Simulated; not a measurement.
How long does CCSD(T) take for C3H8SiTe?

C3H8SiTe (SMILES C=C[Te][SiH2]C) has 13 atoms, and is taken here as neutral and with spin multiplicity 1. A run at the CCSD(T)/def2-TZVPP level (297 basis functions) needed 7.5 s, on one NVIDIA H100 GPU and 2 threads of an AMD EPYC 7R13 (Zen 3).

Neighbour distances include: Si–Te 2.50 Å, C–Te 2.11 Å, Si–C 1.87 Å, C–C 1.32 Å. Single points, run with an electronic-structure code. Settings: core potential. Each one ran with one NVIDIA H100 GPU and 2 threads of an AMD EPYC 7R13 (Zen 3).

Method     Basis                       Energy (hartree)  Correlation energy (hartree)  HOMO–LUMO gap (eV)  Dipole (D)  Wall time  Notes
LDA        def2-TZVPP (297 functions)  −674.01144        –                             3.63                –           4.0 s
revPBE-D4  def2-TZVPP (297 functions)  −676.68229        –                             3.73                –           7.0 s
B97M-V     def2-TZVPP (297 functions)  −676.61996        –                             4.11                –           7.5 s
r²SCAN-D4  def2-TZVPP (297 functions)  −676.70640        –                             4.11                1.55        4.0 s      also forces
HSE06-D4   def2-TZVPP (297 functions)  −676.43333        –                             4.77                –           9.1 s
PBE0-D4    def2-TZVPP (297 functions)  −676.44976        –                             5.53                –           7.5 s
ωB97X-V    def2-TZVPP (297 functions)  −676.60428        –                             9.67                –           6.0 s
PBE-QIDH   def2-TZVPP (297 functions)  −676.17421        –                             –                   –           6.0 s      12 frozen orbitals
MP2        def2-QZVPP (563 functions)  −675.56354        −1.29886                      –                   –           9.5 s      12 frozen orbitals
RPA@PBE    def2-TZVPP (297 functions)  −675.87608        −1.68685                      –                   –           17 s       12 frozen orbitals
CCSD(T)    def2-TZVPP (297 functions)  −675.40974        −1.16133                      –                   –           7.5 s      12 frozen orbitals

No ratio to LDA/def2-TZVPP is drawn for the higher levels, because of different settings or a GPU on a shared host. A busy host probably lengthened several of these runs.

The CCSD(T)/def2-TZVPP run was launched with:
    dft run in.yaml --threads 2 --pin off --events-out ev --progress --plain --max-ram 32768MiB --backend cuda --devices 0, --max-vram 18GiB

Each time is the wall time of a single run on a shared host, where other jobs can slow it. Other jobs may have used the GPU too. The program was a development build of December 2026, and later builds may differ in speed. Unless noted, its times include a search for a lower state from other starts. The results hold for the settings shown, and need not be converged.
